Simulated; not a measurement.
# How long does CCSD(T) take for SiNH2S?

SiNH2S has 5 atoms, and is taken here as neutral and with spin multiplicity 2. A run at the CCSD(T)/def2-TZVPP level (143 basis functions) finished in 55 s, on 2 threads of an Arm Neoverse V1. Every run below took under a minute.

Neighbour distances: Si–S 2.14 Å, Si–N 1.60 Å, S–H 1.35 Å, N–H 1.01 Å. Single points, computed with an electronic-structure code. Settings: def2-TZVPP (143 functions); unrestricted. Hardware for each run: 2 threads of an Arm Neoverse V1.
- PBE-D4: 3.0 s; energy −743.28411 hartree
- r²SCAN-D4: 6.5 s; energy −743.57788 hartree
- B3LYP-D4: 3.4 s; energy −743.70321 hartree
- PBE0-D4: 3.5 s; energy −743.33513 hartree
- ωB97M-V: 14 s; energy −743.59414 hartree
- CCSD(T) (11 frozen orbitals): 55 s; energy −742.62744 hartree, correlation energy −0.53355 hartree

No ratio to PBE-D4 is drawn for the higher levels, because of different settings or searches for a lower state.

The CCSD(T) run was launched with `dft run in.yaml --threads 2 --pin off --events-out ev --progress --plain --max-ram 4352MiB`.

Each time is the wall time of a single run on a host shared with other jobs, which makes it rough. The times of the program are those of a development build of December 2026. Unless noted, its times include a search for a lower state from other starts. The results hold for the settings shown, and need not be converged.
